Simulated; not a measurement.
# How long does r²SCAN take for C3H5Cl2?

C3H5Cl2 (SMILES ClCC1C[Cl+]1) has 10 atoms, and is taken here with a charge of +1 and with spin multiplicity 1. A run at the r²SCAN-D4/def2-SVP level (103 basis functions) needed 2.1 s, on 2 threads of an Arm Neoverse V1. Every run below took under ten seconds.

Neighbour distances: C–Cl 1.80 to 1.90 Å, C–C 1.47 to 1.48 Å, C–H 1.09 Å. Single points, run with an electronic-structure code. Each one ran with 2 threads of an Arm Neoverse V1.

| Method | Basis | Energy (hartree) | Wall time | Notes |
| --- | --- | --- | --- | --- |
| r²SCAN-D4 | def2-SVP (103 functions) | −1036.87201 | 2.1 s | no search from other starts |
| HF | STO-3G (38 functions) | −1023.97927 | 0.16 s |  |

No cost ratio is given, since the runs differ in settings.

The r²SCAN-D4/def2-SVP run was launched with `dft run input.yaml --threads 2 --pin off --max-ram 4350MiB --events-out events.jsonl --progress --plain --runs-dir runs`.

Times are wall-clock times, each measured once on a shared host, where other jobs can slow it. The program was a development build of December 2026, and later builds may differ in speed. Unless noted, its times include a search for a lower state from other starts. The results hold for the settings shown, and need not be converged.
